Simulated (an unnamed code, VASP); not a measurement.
# Al36N36H2S at 6 levels of theory: results, times and hardware

The system is a slab of composition Al36N36H2S. A run at the HSE06-D3(BJ) level (75 atoms, 1×1×1 k mesh) needed 31 s in the unnamed code, on 8 threads of an Intel Xeon 6975P-C (Granite Rapids).

Cell: 75 atoms, edges of 9.336, 9.964 and 21.788 Å, angles of 90°. Single points, computed with the unnamed code. Settings: a 1×1×1 k mesh; no spin polarisation.

| Method | Basis | Gap (eV) | Largest force (eV/Å) | Wall time | Hardware | Notes |
| --- | --- | --- | --- | --- | --- | --- |
| LDA | PAW, 420 eV | 1.47 | 2.811 | 2.7 s | 8 threads, Intel Xeon 6975P-C (Granite Rapids) | also forces |
| PBE | PAW, 420 eV | 1.47 | 2.510 | 3.5 s | 8 threads, Intel Xeon 6975P-C (Granite Rapids) | also forces |
| r²SCAN | PAW, 500 eV | 1.80 | 2.899 | 15 s | 8 threads, Intel Xeon 6975P-C (Granite Rapids) | also forces |
| HSE06-D3(BJ) | PAW, 420 eV | 2.47 | – | 31 s | 8 threads, Intel Xeon 6975P-C (Granite Rapids) |  |
| HSE06-D3(BJ) | PAW, 420 eV | 2.47 | – | 12 s | 1 × NVIDIA H100 + 4 threads, AMD EPYC 7R13 (Zen 3) |  |

No ratio to PBE is drawn for r²SCAN, HSE06-D3(BJ) (CPU) or HSE06-D3(BJ) (GPU), since the runs differ in hardware or settings. The gap is 1.00 eV wider with HSE06-D3(BJ) (CPU) than with PBE. The forces show that the atoms are well away from equilibrium.

Cell: 75 atoms, edges of 9.336, 9.964 and 21.788 Å, angles of 90°. Its atoms' positions may differ from those above. Single points with forces and stress, run with VASP 6.6.1. Settings: a 1×1×1 k mesh; no spin polarisation.

| Method | Basis | Gap (eV) | Largest force (eV/Å) | Hardware | Notes |
| --- | --- | --- | --- | --- | --- |
| PBE-D3(BJ) | PAW (Al, H, N, S), 520 eV | 1.54 | 2.588 | 1 MPI rank, Intel Xeon |  |
| r²SCAN+rVV10 | PAW (Al, H, N, S), 580 eV | 1.88 | 2.867 | 1 MPI rank, AMD EPYC (Zen 5) |  |
| HSE06-D3(BJ) | PAW (Al, H, N, S), 520 eV | 2.62 | 3.180 | 1 × NVIDIA H100 + 4 MPI ranks, AMD EPYC 7R13 (Zen 3) | PRECFOCK = Fast; also fields on a grid |

From PBE-D3(BJ) to HSE06-D3(BJ) the gap goes from 1.54 to 2.62 eV. The forces show that the atoms are well away from equilibrium.

The HSE06-D3(BJ) (unnamed code, CPU) run was launched with `dft run input.yaml --threads 8 --pin off --max-ram 15360MiB --backend cpu --events-out ev --progress --plain --runs-dir out`.

Times are wall-clock times, each measured once on a host shared with other jobs, which makes it rough. Other jobs may have used the GPU too. The times of the unnamed code are those of a development build of December 2026. Gaps lie between the cell's highest filled and lowest empty level on the k mesh. The results hold for the settings shown, and need not be converged.
